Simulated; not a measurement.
# YB6: results and run times by method

The system is a crystal of composition YB6. A run at the r²SCAN level (7 atoms, 10×10×6 k mesh) took 16 s, on 1 thread of an Arm Neoverse V1. Every run below took under a minute.

Starting cell: 7 atoms, space group P4/mmm, edges of 4.357, 4.357 and 4.170 Å, angles of 90°, 11.31 Å³ per atom. Relaxation of cell and atoms, run with an electronic-structure code. Settings: plane waves to 420 eV with PAW; a 4×4×4 k mesh; no spin polarisation. PBE took 47 s on 1 thread of an Arm Neoverse V1. Result: relaxed volume 18.97 Å³/atom, no gap.

Another cell: 7 atoms, space group P4/mmm, edges of 3.241, 3.241 and 5.840 Å, angles of 90°, 8.76 Å³ per atom. Single point with forces and stress, run with an electronic-structure code. Settings: plane waves to 500 eV with PAW; a 10×10×6 k mesh; no spin polarisation. r²SCAN took 16 s on 1 thread of an Arm Neoverse V1. Result: no gap, pressure 0.6 GPa, largest force 0.079 eV/Å.

The r²SCAN run was launched with `dft run input.yaml --threads 1 --pin off --max-ram 2560MiB --backend cpu --events-out ev --progress --plain --runs-dir out`.

Times are wall-clock times, each measured once on a host shared with other jobs, which makes it rough. The program was a development build of December 2026, and later builds may differ in speed. Results belong to these settings; their convergence is not shown here.
